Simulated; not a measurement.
# C2H5AlBrF: results and run times by method

C2H5AlBrF (SMILES [CH3][Al-]1([Br])[CH2][F+]1) has 10 atoms, and is taken here as neutral and with spin multiplicity 1. A run at the CCSD(T)/def2-SVP level (117 basis functions) took 13 s, on 2 threads of an Intel Xeon 6975P-C (Granite Rapids). Every run below took under a minute.

Neighbour distances include: Al–Br 2.27 Å, Al–F 2.00 Å, Al–C 1.94 Å, C–F 1.51 Å. Single points, computed with an electronic-structure code. Each one ran with 2 threads of an Intel Xeon 6975P-C (Granite Rapids).
- MP2 (def2-TZVPP, 253 functions; 17 frozen orbitals): 6.9 s; energy −2993.51759 hartree, correlation energy −0.94817 hartree
- CCSD(T) (def2-SVP, 117 functions; 17 frozen orbitals): 13 s; energy −2992.77240 hartree, correlation energy −0.81693 hartree

No cost ratio is given, since the runs differ in settings.

Another geometry was used too. Neighbour distances include: Al–Br 2.26 Å, Al–F 1.95 Å, Al–C 1.97 to 2.00 Å, C–F 1.51 Å. Single point, run with an electronic-structure code. Settings: def2-SVP (117 functions); no search from other starts. r²SCAN-D4 took 1.1 s on 2 threads of an Intel Xeon 6975P-C (Granite Rapids). Result: energy −2995.06150 hartree, HOMO–LUMO gap 6.22 eV.

The CCSD(T)/def2-SVP run was launched with `dft run input.yaml --threads 2 --pin off --max-ram 5220MiB --events-out events.jsonl --progress --plain --runs-dir runs`.

Each time is the wall time of a single run on a shared host, where other jobs can slow it. The times of the program are those of a development build of December 2026. Unless noted, its times include a search for a lower state from other starts. Results belong to these settings; their convergence is not shown here.
